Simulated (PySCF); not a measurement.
# How long does PBE0 take for C7H13As?

C7H13As (SMILES C=CCC1CCC[AsH]1) has 21 atoms, and is taken here as neutral and with spin multiplicity 1. An NMR calculation at the PBE0/pcSseg-1 level (225 basis functions) finished in 37 s in PySCF, on 1 thread of an Arm Neoverse V2.

Neighbour distances: C–As 1.99 to 2.02 Å, C–C 1.33 to 1.53 Å, As–H 1.53 Å, C–H 1.09 to 1.11 Å. NMR calculations, computed with PySCF 2.14.0 (with in-house routines). Settings: pcSseg-1 (225 functions); density fitting. Each one ran with 1 thread of an Arm Neoverse V2.

| Method | Mean C shielding (ppm) | Mean H shielding (ppm) | HOMO–LUMO gap (eV) | Wall time | Notes |
| --- | --- | --- | --- | --- | --- |
| CAM-B3LYP | 116.3 | 28.62 | 9.50 | 52 s |  |
| PBE0 | 118.8 | 28.42 | 7.10 | 37 s | continuum solvent, chloroform |

No cost ratio is given, since the runs differ in settings.

Each time is the wall time of a single run on a host shared with other jobs, which makes it rough. Results belong to these settings; their convergence is not shown here.
